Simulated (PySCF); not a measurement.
[The picture that belongs here is missing.]

Figure 1: C$_{7}$H$_{5}$N, SMILES `N#Cc1ccccc1`. Electrostatic potential on the surface of electron density 0.001 a.u.

Level of theory: BLYP/6-31G* (PySCF), at a geometry from GFN2-xTB.

Cartesian coordinates (Å):

```
N1      -3.1686   -0.0006    0.0000
C2      -2.0222    0.0003    0.0000
C3      -0.6078    0.0005    0.0000
C4       0.0869    1.2098    0.0000
C5       1.4686    1.2023    0.0000
C6       2.1594   -0.0003    0.0000
C7       1.4688   -1.2020    0.0000
C8       0.0871   -1.2097    0.0000
H9      -0.4618    2.1401    0.0000
H10      2.0096    2.1368    0.0000
H11      3.2392   -0.0006    0.0000
H12      2.0100   -2.1364    0.0000
H13     -0.4614   -2.1402    0.0000
```

Q: Where are the extremes of the potential on the surface?

A: Highest: 0.87 V, 1.4 Å from H11 (next: 0.86 V, 1.4 Å from H12 and likewise at its equivalents; 0.01 V, 2.1 Å from C7 and likewise at its equivalents). Lowest: −1.73 V, 1.9 Å from N1 (next: −0.07 V, 2.0 Å from C5 and likewise at its equivalents).

Q: What volume does the surface enclose, and what is the dipole moment?

A: About 135 Å³; the dipole moment is 4.4 D.

Time and hardware: the PySCF run behind this (13 atoms in its input) needed 38 s on one thread of Intel Xeon Platinum 8259CL (Skylake/Cascade Lake). The host was shared, so the time is rough.
